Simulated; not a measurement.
# Timings for C3H6N2SSi: r²SCAN, CCSD(T) and more

C3H6N2SSi (SMILES [SiH3]c1ccnn1S) has 13 atoms, and is taken here as neutral and with spin multiplicity 1. A run at the CCSD(T)/def2-SVP level (136 basis functions) needed 13 s, on 2 threads of an Intel Xeon 6975P-C (Granite Rapids).

Neighbour distances include: N–S 1.71 Å, Si–C 1.87 Å, N–N 1.34 Å, C–N 1.33 to 1.38 Å. Single points, computed with an electronic-structure code. Hardware for each run: 2 threads of an Intel Xeon 6975P-C (Granite Rapids).
- MP2 (def2-TZVPP, 323 functions; 15 frozen orbitals): 10 s; energy −913.69009 hartree, correlation energy −1.18339 hartree
- CCSD(T) (def2-SVP, 136 functions; 15 frozen orbitals): 13 s; energy −913.05785 hartree, correlation energy −1.04676 hartree

No ratio is drawn from the two times, since the runs differ in settings.

Another geometry was used too. Neighbour distances include: N–S 1.71 Å, Si–C 1.87 Å, N–N 1.33 Å, C–N 1.32 to 1.36 Å. Single point, run with an electronic-structure code. Settings: def2-SVP (136 functions); no search from other starts. r²SCAN-D4 took 1.6 s on 2 threads of an Intel Xeon 6975P-C (Granite Rapids). Result: energy −914.50001 hartree, HOMO–LUMO gap 4.19 eV.

The CCSD(T)/def2-SVP run was launched with `dft run input.yaml --threads 2 --pin off --max-ram 5220MiB --events-out events.jsonl --progress --plain --runs-dir runs`.

Times are wall-clock times, each measured once on a host shared with other jobs, which makes it rough. The times of the program are those of a development build of December 2026. Unless noted, its times include a search for a lower state from other starts. The results hold for the settings shown, and need not be converged.
